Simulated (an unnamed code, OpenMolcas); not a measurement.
# CH3NS: r²SCAN and PBE50

CH3NS (SMILES N=CS) has 6 atoms, and is taken here as neutral and with spin multiplicity 3, which need not be its ground state. A run at the PBE50/pcseg-1 level (61 basis functions) needed 5.7 s in OpenMolcas, on 1 thread of an Intel Xeon Platinum 8488C (Sapphire Rapids).

Neighbour distances include: C–S 1.75 Å, C–N 1.25 Å, S–H 1.34 Å, N–H 1.01 Å. Single point, computed with OpenMolcas 26.06. Settings: pcseg-1 (61 functions); unrestricted. PBE50 took 5.7 s on 1 thread of an Intel Xeon Platinum 8488C (Sapphire Rapids). Result: energy −492.40926 hartree, dipole 2.50 D.

Another geometry was used too. Neighbour distances include: C–S 1.74 Å, C–N 1.25 Å, S–H 1.33 Å, N–H 1.02 Å. Single point, computed with the unnamed code. Settings: def2-SVP (61 functions); unrestricted; no search from other starts. r²SCAN-D4 result: energy −492.39084 hartree.

The PBE50/pcseg-1 run was launched with `pymolcas job.input > job.log`.

Times are wall-clock times, each measured once on a host shared with other jobs, which makes it rough. The results hold for the settings shown, and need not be converged.
